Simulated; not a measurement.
# GeNHS at 3 levels of theory: results, times and hardware

GeNHS (SMILES [NH]1[S+]=[Ge-]1) has 4 atoms, and is taken here as neutral and with spin multiplicity 1. A run at the CCSD(T)/def2-TZVPP level (135 basis functions) took 20 s, on 2 threads of an Arm Neoverse V1. Every run below took under a minute.

Neighbour distances: Ge–S 2.17 Å, Ge–N 1.91 Å, N–S 1.83 Å, N–H 1.02 Å. Single points, run with an electronic-structure code. Each run used 2 threads of an Arm Neoverse V1.
- PBE0 (def2-TZVPD, 146 functions; also forces): 4.2 s; energy −2530.10608 hartree, HOMO–LUMO gap 3.92 eV, dipole 2.31 D
- CCSD(T) (def2-TZVPP, 135 functions; 15 frozen orbitals): 20 s; energy −2528.58928 hartree, correlation energy −0.65521 hartree

No ratio is drawn from the two times, since the runs differ in settings.

Another geometry was used too. Neighbour distances: Ge–S 2.17 Å, Ge–N 1.85 Å, N–S 1.81 Å, N–H 1.01 Å. Single point, computed with an electronic-structure code. Settings: def2-SVP (69 functions); no search from other starts. r²SCAN-D4 took 1.3 s on 2 threads of an Arm Neoverse V1. Result: energy −2530.03166 hartree.

The CCSD(T)/def2-TZVPP run was launched with `dft run input.yaml --threads 2 --pin off --max-ram 4350MiB --events-out events.jsonl --progress --plain --runs-dir runs`.

Each time is the wall time of a single run on a host shared with other jobs, which makes it rough. The times of the program are those of a development build of December 2026. Unless noted, its times include a search for a lower state from other starts. The results hold for the settings shown, and need not be converged.
